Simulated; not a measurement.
# CH2OSi2 at 4 levels of theory: results, times and hardware

CH2OSi2 (SMILES C=[Si]=[Si][O-]) has 6 atoms, and is taken here with a charge of −1 and with spin multiplicity 2. A run at the CCSD(T)/def2-SVPD level (107 basis functions) took 15 s, on 2 threads of an Intel Xeon 6975P-C (Granite Rapids).

Neighbour distances: Si–Si 2.53 Å, Si–O 1.57 Å, Si–C 1.77 Å, C–H 1.10 Å. Single points, run with an electronic-structure code. Settings: unrestricted. Hardware for each run: 2 threads of an Intel Xeon 6975P-C (Granite Rapids).

| Method | Basis | Energy (hartree) | Correlation energy (hartree) | Wall time | Notes |
| --- | --- | --- | --- | --- | --- |
| PBE0 | def2-TZVPD (181 functions) | −693.20660 | – | 6.0 s | also forces |
| MP2 | def2-TZVPPD (207 functions) | −692.40122 | −0.60982 | 12 s | 12 frozen orbitals |
| CCSD(T) | def2-SVPD (107 functions) | −692.03738 | −0.58346 | 15 s | 12 frozen orbitals |

No ratio to PBE0/def2-TZVPD is drawn for MP2/def2-TZVPPD or CCSD(T)/def2-SVPD, since the runs differ in settings. ⟨S²⟩ of the unrestricted determinant reaches 1.21, against 0.75 for a pure spin state. The T1 diagnostic reaches 0.054, so coupled cluster is less dependable here than usual.

Another geometry was used too. Neighbour distances: Si–Si 2.22 Å, Si–O 1.55 Å, Si–C 1.78 Å, C–H 1.09 Å. Single point, run with an electronic-structure code. Settings: def2-SVPD (107 functions); unrestricted; no search from other starts. r²SCAN-D4 took 1.9 s on 2 threads of an Intel Xeon 6975P-C (Granite Rapids). Result: energy −693.12048 hartree.

The highest filled level lies above zero in at least one run, where the extra charge is then held only by the finite basis.

The CCSD(T)/def2-SVPD run was launched with `dft run input.yaml --threads 2 --pin off --max-ram 4350MiB --events-out events.jsonl --progress --plain --runs-dir runs`.

Each time is the wall time of a single run on a shared host, where other jobs can slow it. The times of the program are those of a development build of December 2026. Unless noted, its times include a search for a lower state from other starts. Results belong to these settings; their convergence is not shown here.
